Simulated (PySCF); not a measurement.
# What PBE and B3LYP cost for CH6AsNSi2

CH6AsNSi2 (SMILES N#C[SiH2][AsH][SiH3]) has 11 atoms, and is taken here as neutral and with spin multiplicity 1. An NMR calculation at the B3LYP/pcSseg-1 level (153 basis functions) took 13 s in PySCF, on 1 thread of an Arm Neoverse V1. Every run below took under a minute.

Neighbour distances include: Si–As 2.36 to 2.38 Å, Si–C 1.86 Å, C–N 1.16 Å, As–H 1.53 Å. NMR calculations, computed with PySCF 2.14.0 (with in-house routines). Settings: pcSseg-1 (153 functions); density fitting. Hardware for each run: 1 thread of an Arm Neoverse V1.
- BP86: 19 s; mean C shielding 61.7 ppm, mean H shielding 27.25 ppm, HOMO–LUMO gap 5.09 eV
- PBE: 19 s; mean C shielding 61.8 ppm, mean H shielding 27.18 ppm, HOMO–LUMO gap 5.08 eV
- B3LYP: 13 s; mean C shielding 57.3 ppm, mean H shielding 27.55 ppm, HOMO–LUMO gap 6.60 eV
- B97-2: 16 s; mean C shielding 62.9 ppm, mean H shielding 27.52 ppm, HOMO–LUMO gap 6.76 eV
- PBE0: 15 s; mean C shielding 60.6 ppm, mean H shielding 27.33 ppm, HOMO–LUMO gap 7.00 eV

With matching settings and hardware, B3LYP took about 0.68 times as long as PBE. A ratio under one can come from fewer iterations or a quieter host. No ratio to PBE is drawn for B97-2 or PBE0, because of possibly different loads on the hosts.

Times are wall-clock times, each measured once on a host shared with other jobs, which makes it rough. The results hold for the settings shown, and need not be converged.
